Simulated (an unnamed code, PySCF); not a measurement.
How long does CCSD(T) take for C4H5?

C4H5 (SMILES [CH2-]C#CC) has 9 atoms, and is taken here with a charge of −1 and with spin multiplicity 1. A run at the CCSD(T)/def2-TZVPPD level (233 basis functions) needed 2.4 min in the unnamed code, on 2 threads of an AMD EPYC 9B45 (Zen 5).

Neighbour distances: C–C 1.27 to 1.49 Å, C–H 1.09 to 1.11 Å. Single points, run with the unnamed code. Settings: def2-TZVPPD (233 functions). Each one ran with 2 threads of an AMD EPYC 9B45 (Zen 5).

Method     Energy (hartree)  Correlation energy (hartree)  HOMO–LUMO gap (eV)  Wall time  Notes
PBE-D4     −155.20111        –                             –                   1.1 s
r²SCAN-D4  −155.30744        –                             –                   1.8 s
B3LYP-D4   −155.42597        –                             –                   1.4 s
PBE0-D4    −155.21144        –                             3.41                1.4 s
ωB97M-V    −155.32480        –                             –                   4.3 s
CCSD(T)    −155.05190        −0.73088                      –                   2.4 min    4 frozen orbitals

With matching settings and hardware, r²SCAN-D4 took about 1.6 times as long as PBE-D4, ωB97M-V about 3.7 times and CCSD(T) about 130 times. The highest filled level lies above zero in at least one run, where the extra charge is then held only by the finite basis.

Another geometry was used too. Neighbour distances: C–C 1.27 to 1.49 Å, C–H 1.10 to 1.12 Å. Single points, run with PySCF 2.14.0 (with in-house routines). Settings: ma-def2-TZVP (170 functions); density fitting. Hardware for each run: 1 thread of an Arm Neoverse V1.

Method         Energy (hartree)  HOMO–LUMO gap (eV)
BP86-D3(BJ)    −155.41760        1.74
r²SCAN-D3(BJ)  −155.30634        2.17
HF             −154.31845        5.90
ωB97X-D3(BJ)   −155.47602        5.78

The highest filled level lies above zero in at least one run, where the extra charge is then held only by the finite basis.

The CCSD(T)/def2-TZVPPD run was launched with:
    dft run in.yaml --threads 2 --pin off --events-out ev --progress --plain --max-ram 4352MiB

Times are wall-clock times, each measured once on a host shared with other jobs, which makes it rough. The unnamed code was a development build of December 2026, and later builds may differ in speed. Unless noted, its times include a search for a lower state from other starts. Results belong to these settings; their convergence is not shown here.
